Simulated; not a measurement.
How long does RPA@PBE take for ZrAg4?

ZrAg4 has 5 atoms, and is taken here with a charge of +1 and with spin multiplicity 2. A run at the RPA@PBE/def2-TZVP level (200 basis functions) took 23 s, on 4 threads of an Arm Neoverse V1, building on an earlier run. Every run below took under five minutes.

Neighbour distances: Ag–Ag 2.67 Å, Zr–Ag 2.64 to 2.81 Å. Single points, computed with an electronic-structure code. Settings: unrestricted; no search from other starts. Each run used 4 threads of an Arm Neoverse V1.

Method     Basis                      Energy (hartree)  Correlation energy (hartree)  Wall time  Notes
PBE-D4     def2-TZVP (200 functions)  −634.91564        –                             11 s       core potential; started from an earlier run; also forces
revPBE-D4  def2-TZVP (200 functions)  −635.12765        –                             11 s       core potential; started from an earlier run
r²SCAN-D4  def2-TZVP (200 functions)  −635.05265        –                             31 s       core potential; started from an earlier run
HF         STO-3G (135 functions)     −24089.51728      –                             2.2 min
HSE06-D4   def2-TZVP (200 functions)  −634.78654        –                             24 s       core potential; started from an earlier run
LC-ωPBE    def2-TZVP (200 functions)  −634.86103        –                             37 s       core potential; started from an earlier run
PBE0-D4    def2-TZVP (200 functions)  −634.78995        –                             41 s       core potential; started from an earlier run
MP2        def2-TZVP (200 functions)  −632.98437        −2.20493                      43 s       no frozen orbitals; core potential; started from an earlier run
RPA@PBE    def2-TZVP (200 functions)  −633.59492        −2.95870                      23 s       no frozen orbitals; core potential; started from an earlier run

No ratio to PBE-D4/def2-TZVP is drawn for the higher levels, since the runs differ in settings. ⟨S²⟩ of the unrestricted determinant reaches 4.17, against 0.75 for a pure spin state.

The RPA@PBE/def2-TZVP run was launched with:
    dft run in.yaml --threads 4 --pin off --events-out ev --progress --plain --max-ram 4787MiB

Each time is the wall time of a single run on a shared host, where other jobs can slow it. The times of the program are those of a development build of December 2026. Results belong to these settings; their convergence is not shown here.
